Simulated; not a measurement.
The cost of calculations on C3H8AlGaS

C3H8AlGaS (SMILES C[C]([GaH2])=C[S][AlH2]) has 14 atoms, and is taken here as neutral and with spin multiplicity 1. A run at the CCSD(T)/def2-TZVPP level (337 basis functions) took 8.0 s, on one NVIDIA H100 GPU and 2 threads of an AMD EPYC 7R13 (Zen 3). Every run below took under ten seconds.

Neighbour distances include: Ga–C 1.95 Å, Al–S 2.20 Å, C–S 1.77 Å, C–C 1.35 to 1.50 Å. Single points, run with an electronic-structure code. Each one ran with one NVIDIA H100 GPU and 2 threads of an AMD EPYC 7R13 (Zen 3).

Method        Basis                       Energy (hartree)  Correlation energy (hartree)  HOMO–LUMO gap (eV)  Dipole (D)  Wall time  Notes
LDA           def2-TZVPP (337 functions)  −2678.07649       –                             2.98                –           1.8 s
revPBE-D4     def2-TZVPP (337 functions)  −2684.39277       –                             3.14                –           2.6 s
B97M-V        def2-TZVPP (337 functions)  −2684.14258       –                             3.43                –           2.9 s
r²SCAN-D4     def2-TZVPP (337 functions)  −2684.52024       –                             3.48                1.33        2.6 s      also forces
CAM-B3LYP-D4  def2-TZVPP (337 functions)  −2684.72648       –                             6.97                –           2.1 s
HSE06-D4      def2-TZVPP (337 functions)  −2683.98881       –                             4.11                –           3.9 s
PBE0-D4       def2-TZVPP (337 functions)  −2684.01108       –                             4.87                –           3.8 s
PBE-QIDH      def2-TZVPP (337 functions)  −2683.47022       –                             –                   –           4.0 s      22 frozen orbitals
MP2           def2-QZVPP (640 functions)  −2682.35789       −1.29201                      –                   –           7.0 s      22 frozen orbitals
RPA@PBE       def2-TZVPP (337 functions)  −2682.57489       −1.66473                      –                   –           2.7 s      22 frozen orbitals
CCSD(T)       def2-TZVPP (337 functions)  −2682.09314       −1.09112                      –                   –           8.0 s      22 frozen orbitals

No ratio to LDA/def2-TZVPP is drawn for the higher levels, because of different settings or a GPU on a shared host.

The CCSD(T)/def2-TZVPP run was launched with:
    dft run in.yaml --threads 2 --pin off --events-out ev --progress --plain --max-ram 22528MiB --backend cuda --devices 0, --max-vram 18GiB

Each time is the wall time of a single run on a host shared with other jobs, which makes it rough. Other jobs may have used the GPU too. The program was a development build of December 2026, and later builds may differ in speed. Unless noted, its times include a search for a lower state from other starts. The results hold for the settings shown, and need not be converged.
